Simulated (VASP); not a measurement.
# Timings for LaGa15As15: PBE and r²SCANh

The system is a supercell of composition LaGa15As15. A run at the r²SCANh level (31 atoms, 1×1×1 k mesh) needed 18 min in VASP, on one NVIDIA H100 GPU and 4 MPI ranks on an AMD EPYC 7R13 (Zen 3).

Cell: 31 atoms, edges of 9.812 Å, angles of 109.5°, 23.46 Å³ per atom. Single points with forces, stress and populations, computed with VASP 6.6.1. Settings: a 1×1×1 k mesh; spin-polarised; total moment held.

| Method | Basis | Pressure (GPa) | Largest force (eV/Å) | Net moment (μB) | Wall time | Hardware | Notes |
| --- | --- | --- | --- | --- | --- | --- | --- |
| PBE | PAW (As, Ga_d, La), 400 eV | 1.8 | 0.029 | 1.00 | 4.2 min | 1 MPI rank, AMD EPYC (Zen 5) |  |
| r²SCANh | PAW (As, Ga_d, La), 440 eV | −1.4 | 0.384 | 1.00 | 18 min | 1 × NVIDIA H100 + 4 MPI ranks, AMD EPYC 7R13 (Zen 3) | PRECFOCK = Fast |

No cost ratio is given, since the runs differ in hardware and settings. The time of r²SCANh includes a first step with PBE, which took 3.3 min. A busy host probably lengthened the run of r²SCANh.

Each step of the r²SCANh run was launched with `mpirun -np 4 vasp_gam > vasp.out`.

Each time is the wall time of a single run on a shared host, where other jobs can slow it. Other jobs may have used the GPU too. The 1×1×1 mesh is coarse, and a denser one would cost more. The results hold for the settings shown, and need not be converged.
